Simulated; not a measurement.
# Timings for SnS2: r²SCAN and HSE06

The system is a crystal of composition SnS2. A run at the HSE06 level (6 atoms, 4×4×4 k mesh) finished in 63 s, on 4 threads of an Arm Neoverse N1.

Cell: 6 atoms, space group I4_1/amd, edges of 6.606 Å, angles of 133°, 133° and 68.6°, 25.20 Å³ per atom. Single points with forces, stress and fields on a grid, run with an electronic-structure code. Settings: no spin polarisation. Each run used 4 threads of an Arm Neoverse N1.

| Method | Basis | k mesh | Gap (eV) | Pressure (GPa) | Largest force (eV/Å) | Wall time |
| --- | --- | --- | --- | --- | --- | --- |
| r²SCAN | PAW, 500 eV | 6×6×6 | 0.93 | 0.0 | 0.001 | 14 s |
| HSE06 | PAW, 420 eV | 4×4×4 | 1.45 | −0.6 | 0.198 | 63 s |

No ratio is drawn from the two times, since the runs differ in settings.

The HSE06 run was launched with `dft run input.yaml --threads 4 --pin off --max-ram 4608MiB --backend cpu --events-out ev --progress --plain --runs-dir out`.

Each time is the wall time of a single run on a shared host, where other jobs can slow it. The program was a development build of December 2026, and later builds may differ in speed. Gaps are read on the k mesh, which can miss the band edges. The results hold for the settings shown, and need not be converged.
